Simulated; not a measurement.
# Sr8Ti8HO24 at 4 levels of theory: results, times and hardware

The system is a supercell of composition Sr8Ti8HO24 with a charge of +1 per cell. A run at the HSE06 level (41 atoms, 1×1×1 shifted k mesh) needed 37 s, on 8 threads of an Intel Xeon Platinum 8375C (Ice Lake). Every run below took under a minute.

Cell: 41 atoms, edges of 7.873 Å, angles of 90°, 11.90 Å³ per atom. Single points with forces, computed with an electronic-structure code. Settings: no spin polarisation. Each one ran with 8 threads of an Intel Xeon Platinum 8375C (Ice Lake).

| Method | Basis | k mesh | Gap (eV) | Largest force (eV/Å) | Wall time |
| --- | --- | --- | --- | --- | --- |
| PBE | PAW (an earlier set), 420 eV | 2×2×2 shifted | 2.76 | 0.119 | 7.5 s |
| PBEsol | PAW (an earlier set), 420 eV | 1×1×1 shifted | 2.83 | 0.061 | 3.0 s |
| r²SCAN | PAW (an earlier set), 500 eV | 1×1×1 shifted | 3.23 | 0.159 | 5.3 s |
| HSE06 | PAW (an earlier set), 420 eV | 1×1×1 shifted | 4.42 | 0.294 | 37 s |

On like hardware and at like settings, HSE06 took about 12 times as long as PBEsol. No ratio to PBEsol is drawn for r²SCAN, since the runs differ in settings. From PBEsol to HSE06 the gap goes from 2.83 to 4.42 eV.

Another structure of this composition, at the start: 41 atoms, edges of 7.783 Å, angles of 90°, 11.50 Å³ per atom. Relaxation of the atoms, run with an electronic-structure code. Further output: populations and analysis of states. Settings: plane waves to 420 eV with PAW; a 1×1×1 shifted k mesh; no spin polarisation; symmetry off. HSE06 took 13 s on one NVIDIA GB200 GPU and 8 threads of an Arm Neoverse V2. Result: gap 4.43 eV.

The HSE06 (single point) run was launched with `dft run input.yaml --threads 8 --pin off --max-ram 19783MiB --backend cpu --events-out ev --progress --plain --runs-dir out`.

Times are wall-clock times, each measured once on a shared host, where other jobs can slow it. Other jobs may have used the GPU too. The times of the program are those of a development build of December 2026. Gaps lie between the cell's highest filled and lowest empty level on the k mesh. The 1×1×1 mesh is coarse, and a denser one would cost more. The results hold for the settings shown, and need not be converged.
